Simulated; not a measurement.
# The cost of calculations on GaBSi2H4

GaBSi2H4 has 8 atoms, and is taken here as neutral and with spin multiplicity 1. A run at the CCSD(T)/def2-SVP level (102 basis functions) took 9.6 s, on 1 thread of an Intel Xeon 6975P-C (Granite Rapids). Every run below took under a minute.

Neighbour distances include: Ga–Si 2.32 to 2.54 Å, Ga–B 2.37 Å, B–Si 1.85 to 1.91 Å, Ga–H 1.56 Å. Single points, computed with an electronic-structure code. Hardware for each run: 1 thread of an Intel Xeon 6975P-C (Granite Rapids).
- PBE0 (def2-TZVPD, 213 functions; also forces): 11 s; energy −2530.49685 hartree, HOMO–LUMO gap 4.45 eV, dipole 0.54 D
- MP2 (def2-TZVPP, 219 functions; 20 frozen orbitals): 8.7 s; energy −2528.60562 hartree, correlation energy −0.56619 hartree
- CCSD(T) (def2-SVP, 102 functions; 20 frozen orbitals): 9.6 s; energy −2528.11141 hartree, correlation energy −0.54914 hartree

No ratio to PBE0/def2-TZVPD is drawn for MP2/def2-TZVPP or CCSD(T)/def2-SVP, since the runs differ in settings.

The CCSD(T)/def2-SVP run was launched with `dft run input.yaml --threads 1 --pin off --max-ram 2610MiB --events-out events.jsonl --progress --plain --runs-dir runs`.

Times are wall-clock times, each measured once on a shared host, where other jobs can slow it. The times of the program are those of a development build of December 2026. Unless noted, its times include a search for a lower state from other starts. Results belong to these settings; their convergence is not shown here.
